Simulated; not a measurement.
# The cost of calculations on C3H4N2O2

C3H4N2O2 (SMILES Nc1oncc1O) has 11 atoms, and is taken here as neutral and with spin multiplicity 1. A run at the CCSD(T)/def2-SVP level (118 basis functions) needed 24 s, on 2 threads of an Intel Xeon at 2.7 GHz. Every run below took under a minute.

Neighbour distances include: N–O 1.41 Å, C–O 1.35 to 1.37 Å, C–N 1.33 to 1.37 Å, C–C 1.39 to 1.42 Å. Single points, run with an electronic-structure code. Each run used 2 threads of an Intel Xeon at 2.7 GHz.

| Method | Basis | Energy (hartree) | Correlation energy (hartree) | Wall time | Notes |
| --- | --- | --- | --- | --- | --- |
| MP2 | def2-TZVPP (273 functions) | −375.97131 | −1.35074 | 10 s | 7 frozen orbitals |
| CCSD(T) | def2-SVP (118 functions) | −375.33181 | −1.15619 | 24 s | 7 frozen orbitals |

No cost ratio is given, since the runs differ in settings.

Another geometry was used too. Neighbour distances include: N–O 1.36 Å, C–O 1.34 to 1.37 Å, C–N 1.31 to 1.37 Å, C–C 1.38 to 1.41 Å. Single point, computed with an electronic-structure code. Settings: def2-SVP (118 functions); no search from other starts. r²SCAN-D4 took 1.7 s on 2 threads of an Intel Xeon at 2.7 GHz. Result: energy −376.13097 hartree.

The CCSD(T)/def2-SVP run was launched with `dft run input.yaml --threads 2 --pin off --max-ram 4350MiB --events-out events.jsonl --progress --plain --runs-dir runs`.

Times are wall-clock times, each measured once on a shared host, where other jobs can slow it. The times of the program are those of a development build of December 2026. Unless noted, its times include a search for a lower state from other starts. Results belong to these settings; their convergence is not shown here.
